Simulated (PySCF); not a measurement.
# C7H7Cl: results and run times by method

C7H7Cl (SMILES C#CC=C(C)C(=C)Cl) has 15 atoms, and is taken here as neutral and with spin multiplicity 1. An NMR calculation at the PBE0/pcSseg-1 level (178 basis functions) needed 26 s in PySCF, on 1 thread of an Arm Neoverse V1. Every run below took under a minute.

Neighbour distances: C–Cl 1.74 Å, C–C 1.20 to 1.50 Å, C–H 1.05 to 1.09 Å. NMR calculations, computed with PySCF 2.14.0 (with in-house routines). Settings: density fitting. Hardware for each run: 1 thread of an Arm Neoverse V1.
- B3LYP (MINI, 51 functions): 4.5 s; mean C shielding 134.2 ppm, mean H shielding 26.36 ppm, HOMO–LUMO gap 4.69 eV
- PBE0 (pcSseg-1, 178 functions; also field gradients and a triplet excitation): 26 s; mean C shielding 79.8 ppm, mean H shielding 27.70 ppm, HOMO–LUMO gap 4.95 eV

No cost ratio is given, since the runs differ in settings.

Each time is the wall time of a single run on a host shared with other jobs, which makes it rough. The results hold for the settings shown, and need not be converged.
